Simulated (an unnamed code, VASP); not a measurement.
InAlSb2: results and run times by method

The system is a crystal of composition InAlSb2. A relaxation of cell and atoms at the r²SCAN+rVV10 level (8 atoms, 6×6×6 k mesh) took 57 min in VASP, with 1 MPI rank on an AMD EPYC (Zen 5).

Starting cell: 8 atoms, space group P4/mmm, edges of 6.334 Å, angles of 104.8°, 104.8° and 119.4°, 23.90 Å³ per atom. Relaxation of cell and atoms, computed with VASP 6.6.1. Settings: plane waves to 550 eV with PAW (Al, In_d, Sb); a 6×6×6 k mesh; no spin polarisation. r²SCAN+rVV10 took 57 min with 1 MPI rank on an AMD EPYC (Zen 5). Result: relaxed volume 24.66 Å³/atom, no gap.

The time of r²SCAN+rVV10 includes a first relaxation with PBE, which took 11 min.

Starting cell: 8 atoms, space group P1, edges of 6.272, 6.302 and 6.354 Å, angles of 103.3°, 106.1° and 120.1°, 23.38 Å³ per atom. Relaxation of cell and atoms, computed with the unnamed code. Settings: plane waves to 420 eV with PAW; a 4×4×4 k mesh; no spin polarisation; PBEsol. Result: relaxed volume 24.80 Å³/atom, no gap.

Each step of the r²SCAN+rVV10 run was launched with:
    mpirun -np 1 vasp_std > vasp.out

Times are wall-clock times, each measured once on a shared host, where other jobs can slow it. Results belong to these settings; their convergence is not shown here.
